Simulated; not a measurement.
# ZnBNHSe at 2 levels of theory: results, times and hardware

ZnBNHSe has 5 atoms, and is taken here with a charge of +1 and with spin multiplicity 1. A run at the r²SCAN-D4/def2-SVP level (96 basis functions) needed 1.9 s, on 2 threads of an Intel Xeon at 2.7 GHz. Every run below took under ten seconds.

Neighbour distances: N–Se 1.65 Å, Zn–B 2.09 Å, B–N 1.31 Å, B–H 1.16 Å. Single points, computed with an electronic-structure code. Each run used 2 threads of an Intel Xeon at 2.7 GHz.

| Method | Basis | Energy (hartree) | Wall time | Notes |
| --- | --- | --- | --- | --- |
| r²SCAN-D4 | def2-SVP (96 functions) | −4260.14756 | 1.9 s | no search from other starts |
| HF | STO-3G (47 functions) | −4209.32198 | 1.7 s |  |

No cost ratio is given, since the runs differ in settings.

The r²SCAN-D4/def2-SVP run was launched with `dft run input.yaml --threads 2 --pin off --max-ram 4350MiB --events-out events.jsonl --progress --plain --runs-dir runs`.

Each time is the wall time of a single run on a shared host, where other jobs can slow it. The program was a development build of December 2026, and later builds may differ in speed. Unless noted, its times include a search for a lower state from other starts. The results hold for the settings shown, and need not be converged.
